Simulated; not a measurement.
# Timings for GeSiAsH5: HF and r²SCAN

GeSiAsH5 (SMILES [SiH2]=[GeH][AsH2]) has 8 atoms, and is taken here as neutral and with spin multiplicity 1. A run at the r²SCAN-D4/def2-SVP level (107 basis functions) needed 1.0 s, on 2 threads of an Intel Xeon 6975P-C (Granite Rapids).

Neighbour distances include: Ge–As 2.51 Å, Ge–Si 2.33 Å, As–H 1.51 to 1.52 Å, Ge–H 1.62 Å. Single points, computed with an electronic-structure code. Each run used 2 threads of an Intel Xeon 6975P-C (Granite Rapids).
- r²SCAN-D4 (def2-SVP, 107 functions; no search from other starts): 1.0 s; energy −4604.64362 hartree, HOMO–LUMO gap 1.57 eV
- HF (STO-3G, 50 functions): 0.22 s; energy −4549.44994 hartree

No ratio is drawn from the two times, since the runs differ in settings.

The r²SCAN-D4/def2-SVP run was launched with `dft run input.yaml --threads 2 --pin off --max-ram 4350MiB --events-out events.jsonl --progress --plain --runs-dir runs`.

Each time is the wall time of a single run on a shared host, where other jobs can slow it. The times of the program are those of a development build of December 2026. Unless noted, its times include a search for a lower state from other starts. Results belong to these settings; their convergence is not shown here.
